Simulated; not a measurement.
# C2HGeO at 2 levels of theory: results, times and hardware

C2HGeO (SMILES [CH][C][O][Ge]) has 5 atoms, and is taken here as neutral and with spin multiplicity 2. A run at the r²SCAN-D4/def2-SVP level (79 basis functions) finished in 51 s, on 1 thread of an Arm Neoverse V1. Every run below took under a minute.

Neighbour distances: Ge–O 1.76 Å, C–O 1.27 Å, C–C 1.20 Å, C–H 1.04 Å. Single points, computed with an electronic-structure code. Settings: unrestricted. Each one ran with 1 thread of an Arm Neoverse V1.

| Method | Basis | Energy (hartree) | Wall time | Notes |
| --- | --- | --- | --- | --- |
| r²SCAN-D4 | def2-SVP (79 functions) | −2228.45375 | 51 s | no search from other starts |
| HF | STO-3G (34 functions) | −2200.82566 | 3.9 s |  |

No ratio is drawn from the two times, since the runs differ in settings.

The r²SCAN-D4/def2-SVP run was launched with `dft run input.yaml --threads 1 --pin off --max-ram 2610MiB --events-out events.jsonl --progress --plain --runs-dir runs`.

Times are wall-clock times, each measured once on a shared host, where other jobs can slow it. The times of the program are those of a development build of December 2026. Unless noted, its times include a search for a lower state from other starts. The results hold for the settings shown, and need not be converged.
